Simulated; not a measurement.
GaNH3 at 11 levels of theory: results, times and hardware

GaNH3 has 5 atoms, and is taken here with a charge of +1 and with spin multiplicity 3, which need not be its ground state. A run at the CCSDT(Q)/cc-pVDZ level (56 basis functions) finished in 23 s, on 1 thread of an Arm Neoverse V2. Every run below took under a minute.

Neighbour distances: Ga–N 1.83 Å, Ga–H 1.59 Å, N–H 1.01 Å. Single points, computed with an electronic-structure code. Settings: unrestricted.

Method    Basis                    Energy (hartree)  Correlation energy (hartree)  Wall time  Hardware                                            Notes
PBE       cc-pVDZ (56 functions)   −1980.62506       –                             3.7 s      1 thread, Arm Neoverse V2
r²SCAN    cc-pVDZ (56 functions)   −1980.95201       –                             8.0 s      1 thread, Arm Neoverse V2
HF        cc-pVDZ (56 functions)   −1979.09970       –                             1.5 s      1 thread, Arm Neoverse V2
B3LYP     cc-pVDZ (56 functions)   −1981.04469       –                             3.4 s      1 thread, Arm Neoverse V2
PBE0      cc-pVDZ (56 functions)   −1980.67692       –                             3.6 s      1 thread, Arm Neoverse V2
ωB97M-V   cc-pVDZ (56 functions)   −1980.85943       –                             16 s       1 thread, Arm Neoverse V2
B2PLYP    cc-pVDZ (56 functions)   −1980.52109       –                             6.0 s      1 thread, Arm Neoverse V2                           15 frozen orbitals
MP2       cc-pVDZ (56 functions)   −1979.29260       −0.19290                      1.5 s      1 thread, Arm Neoverse V2                           10 frozen orbitals
RPA@PBE   cc-pVDZ (56 functions)   −1979.40706       −0.33644                      6.0 s      1 thread, Arm Neoverse V2                           15 frozen orbitals
CCSD(T)   cc-pVDZ (56 functions)   −1979.30713       −0.20743                      6.0 s      1 thread, Arm Neoverse V2                           15 frozen orbitals
CCSD(T)   cc-pVTZ (115 functions)  −1979.44507       −0.25318                      14 s       1 × NVIDIA H100 + 2 threads, AMD EPYC 7R13 (Zen 3)  15 frozen orbitals; also forces
CCSDT(Q)  cc-pVDZ (56 functions)   −1979.30800       −0.20829                      23 s       1 thread, Arm Neoverse V2                           15 frozen orbitals

No ratio to PBE/cc-pVDZ is drawn for the higher levels, because of different hardware or settings or searches for a lower state. CCSDT(Q)/cc-pVDZ lies 0.87 millihartree below CCSD(T)/cc-pVDZ.

The CCSDT(Q)/cc-pVDZ run was launched with:
    dft run in.yaml --threads 1 --pin off --events-out ev --progress --plain --max-ram 2393MiB

Times are wall-clock times, each measured once on a host shared with other jobs, which makes it rough. Other jobs may have used the GPU too. The program was a development build of December 2026, and later builds may differ in speed. Unless noted, its times include a search for a lower state from other starts. Results belong to these settings; their convergence is not shown here.
